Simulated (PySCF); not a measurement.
# What revPBE and CAM-B3LYP cost for PrH2S2

PrH2S2 has 5 atoms, and is taken here with a charge of +2 and with spin multiplicity 1. A run at the CAM-B3LYP level (76 basis functions) needed 8.9 s in PySCF, on 2 threads of an AMD EPYC 7R43 (Zen 3), building on an earlier run.

Neighbour distances: Pr–S 2.43 Å, S–H 1.37 Å. Single points with forces, run with PySCF 2.14.0. Settings: Pr lcecp-2-SVP with ECP47, S def2-SVP, H def2-SVP (76 functions); density fitting; one f electron in the core, outside the multiplicity; started from an earlier run. Each run used 2 threads of an AMD EPYC 7R43 (Zen 3).

| Method | Energy (hartree) | HOMO–LUMO gap (eV) | Wall time |
| --- | --- | --- | --- |
| revPBE | −835.85982 | 2.70 | 8.2 s |
| CAM-B3LYP | −835.89811 | 6.75 | 8.9 s |

No ratio is drawn from the two times, because of a start from an earlier run.

The CAM-B3LYP run was launched with `OMP_NUM_THREADS=2 python run.py`.

Times are wall-clock times, each measured once on a host shared with other jobs, which makes it rough. The results hold for the settings shown, and need not be converged.
